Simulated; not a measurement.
# The cost of calculations on CH4B2Cl2

CH4B2Cl2 has 9 atoms, and is taken here with a charge of +1 and with spin multiplicity 2. A run at the B2GP-PLYP/def2-SVP level (98 basis functions) finished in 8.5 s, on 4 threads of an Intel Xeon Platinum 8375C (Ice Lake). Every run below took under a minute.

Neighbour distances: C–Cl 1.82 Å, B–Cl 2.21 Å, B–C 1.55 Å, B–H 1.19 Å. Single points with forces, computed with an electronic-structure code. Settings: unrestricted. Hardware for each run: 4 threads of an Intel Xeon Platinum 8375C (Ice Lake).

| Method | Basis | Energy (hartree) | Wall time | Notes |
| --- | --- | --- | --- | --- |
| HSE06 | cc-pVDZ (98 functions) | −1009.72539 | 17 s |  |
| B2GP-PLYP | def2-SVP (98 functions) | −1009.25911 | 8.5 s | 13 frozen orbitals; density fitting |

No cost ratio is given, since the runs differ in settings.

The B2GP-PLYP/def2-SVP run was launched with `dft run in.yaml --threads 4 --pin off --events-out ev --progress --plain --max-ram 10444MiB`.

Times are wall-clock times, each measured once on a host shared with other jobs, which makes it rough. The program was a development build of December 2026, and later builds may differ in speed. Unless noted, its times include a search for a lower state from other starts. The results hold for the settings shown, and need not be converged.
